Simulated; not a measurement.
# How long does CCSD(T) take for BH2Cl3?

BH2Cl3 has 6 atoms, and is taken here as neutral and with spin multiplicity 1. A run at the CCSD(T)/def2-TZVPP level (185 basis functions) took 84 s, on 2 threads of an Arm Neoverse N1. Every run below took under five minutes.

Neighbour distances: B–Cl 1.74 Å, Cl–H 1.28 Å, B–H 1.19 Å. No bond of normal length joins BHCl2 and HCl, which come within 3.28 Å. Single points, computed with an electronic-structure code. Each one ran with 2 threads of an Arm Neoverse N1.

| Method | Basis | Energy (hartree) | Correlation energy (hartree) | HOMO–LUMO gap (eV) | Wall time | Notes |
| --- | --- | --- | --- | --- | --- | --- |
| BLYP-D4 | def2-TZVPP (185 functions) | −1406.76267 | – | – | 3.4 s |  |
| PBE-D4 | def2-TZVPP (185 functions) | −1406.17253 | – | – | 3.0 s |  |
| B97M-V | def2-TZVPP (185 functions) | −1406.43232 | – | – | 15 s |  |
| r²SCAN-D4 | def2-TZVPP (185 functions) | −1406.66936 | – | – | 7.0 s |  |
| HF | STO-3G (34 functions) | −1389.31821 | – | – | 0.20 s |  |
| B3LYP-D4 | def2-TZVPP (185 functions) | −1406.83683 | – | – | 4.7 s |  |
| PBE0-D4 | def2-TZVPP (185 functions) | −1406.29022 | – | 7.59 | 5.5 s |  |
| ωB97M-V | def2-TZVPP (185 functions) | −1406.69368 | – | – | 15 s |  |
| PBE-QIDH | def2-TZVPP (185 functions) | −1406.03436 | – | – | 8.0 s | 16 frozen orbitals |
| MP2 | def2-QZVPP (327 functions) | −1405.26257 | −0.74982 | – | 20 s | 16 frozen orbitals |
| RPA@PBE | def2-TZVPP (185 functions) | −1405.57472 | −1.14633 | – | 7.0 s | 16 frozen orbitals |
| CCSD(T) | def2-TZVPP (185 functions) | −1405.24599 | −0.77248 | – | 84 s | 16 frozen orbitals |

At the same numerical settings on the same kind of machine, PBE-QIDH/def2-TZVPP took about 2.7 times as long as PBE-D4/def2-TZVPP, RPA@PBE/def2-TZVPP about 2.3 times and CCSD(T)/def2-TZVPP about 28 times. No ratio to PBE-D4/def2-TZVPP is drawn for MP2/def2-QZVPP, since the runs differ in settings.

The CCSD(T)/def2-TZVPP run was launched with `dft run in.yaml --threads 2 --pin off --events-out ev --progress --plain --max-ram 4352MiB`.

Times are wall-clock times, each measured once on a host shared with other jobs, which makes it rough. The times of the program are those of a development build of December 2026. Unless noted, its times include a search for a lower state from other starts. Results belong to these settings; their convergence is not shown here.
